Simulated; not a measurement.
SnH4O2ClF: results and run times by method

SnH4O2ClF has 9 atoms, and is taken here as neutral and with spin multiplicity 1. A geometry optimisation at the B3LYP-D4/def2-SVP level (106 basis functions) took 38 s, on 2 threads of an Arm Neoverse V2. Every run below took under a minute.

Neighbour distances at the start include: Sn–Cl 2.40 Å, Sn–O 1.97 Å, Sn–H 1.72 Å, F–H 0.92 Å. No bond of normal length joins SnH3O2Cl and HF, which come within 2.57 Å. Geometry optimisation, run with an electronic-structure code. Settings: def2-SVP (106 functions); core potential. B3LYP-D4 took 38 s on 2 threads of an Arm Neoverse V2. Result: energy −926.99701 hartree, dipole 3.26 D.

Neighbour distances at the start include: Sn–Cl 2.34 Å, Sn–O 1.96 to 1.97 Å, Sn–H 1.71 Å, F–H 0.93 Å. No bond of normal length joins SnH3O2Cl and HF, which come within 2.20 Å. Geometry optimisation, run with an electronic-structure code. Settings: def2-SVP (106 functions); core potential. PBE0-D4 took 34 s on 2 threads of an Intel Xeon 6975P-C (Granite Rapids). Result: energy −926.52731 hartree, dipole 4.26 D.

The B3LYP-D4 run was launched with:
    dft run input.yaml --threads 2 --pin off --max-ram 3072MiB --backend cpu --events-out ev --progress --plain --runs-dir out

Times are wall-clock times, each measured once on a shared host, where other jobs can slow it. The program was a development build of December 2026, and later builds may differ in speed. Unless noted, its times include a search for a lower state from other starts. The results hold for the settings shown, and need not be converged.
